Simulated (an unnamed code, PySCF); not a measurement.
# C2H12O2Si3: results and run times by method

C2H12O2Si3 (SMILES C[Si](C)(O[SiH3])O[SiH3]) has 19 atoms, and is taken here as neutral and with spin multiplicity 1. An NMR calculation at the PBE0/pcSseg-1 level (200 basis functions) took 63 s in PySCF, on 1 thread of an Intel Xeon Platinum 8259CL (Cascade Lake).

Neighbour distances: Si–O 1.65 to 1.66 Å, Si–C 1.86 Å, Si–H 1.49 to 1.50 Å, C–H 1.10 Å. NMR calculation with field gradients and fields on a grid, run with PySCF 2.14.0 (with in-house routines). Settings: pcSseg-1 (200 functions); density fitting. PBE0 took 63 s on 1 thread of an Intel Xeon Platinum 8259CL (Cascade Lake). Result: mean C shielding 183.9 ppm, mean H shielding 28.65 ppm, HOMO–LUMO gap 8.20 eV.

Neighbour distances at the start: Si–O 1.68 Å, Si–C 1.87 Å, Si–H 1.46 Å, C–H 1.11 Å. Geometry optimisation, run with the unnamed code. Settings: 6-31G (99 functions); revPBE-D4. Result: energy −1102.07996 hartree, dipole 1.05 D.

Each time is the wall time of a single run on a shared host, where other jobs can slow it. The results hold for the settings shown, and need not be converged.
